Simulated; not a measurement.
# Sn2Br4: results and run times by method

Sn2Br4 has 6 atoms, and is taken here with a charge of +1 and with spin multiplicity 2. A run at the B3LYP-D4/def2-SVP level (180 basis functions) needed 15 s, on 4 threads of an Arm Neoverse V1, building on an earlier run. Every run below took under a minute.

Neighbour distances: Sn–Br 2.55 to 2.82 Å. Single points, run with an electronic-structure code. Settings: def2-SVP (180 functions); unrestricted; no search from other starts; core potential. Each one ran with 4 threads of an Arm Neoverse V1.

| Method | Energy (hartree) | Wall time | Notes |
| --- | --- | --- | --- |
| PBE-D4 | −10722.40246 | 7.5 s | started from an earlier run |
| B3LYP-D4 | −10724.19379 | 15 s | started from an earlier run |
| PBE0-D4 | −10722.75115 | 17 s |  |

No ratio to PBE-D4 is drawn for B3LYP-D4 or PBE0-D4, because of different settings or a start from an earlier run.

The B3LYP-D4 run was launched with `dft run in.yaml --threads 4 --pin off --events-out ev --progress --plain --max-ram 4787MiB`.

Each time is the wall time of a single run on a host shared with other jobs, which makes it rough. The times of the program are those of a development build of December 2026. Results belong to these settings; their convergence is not shown here.
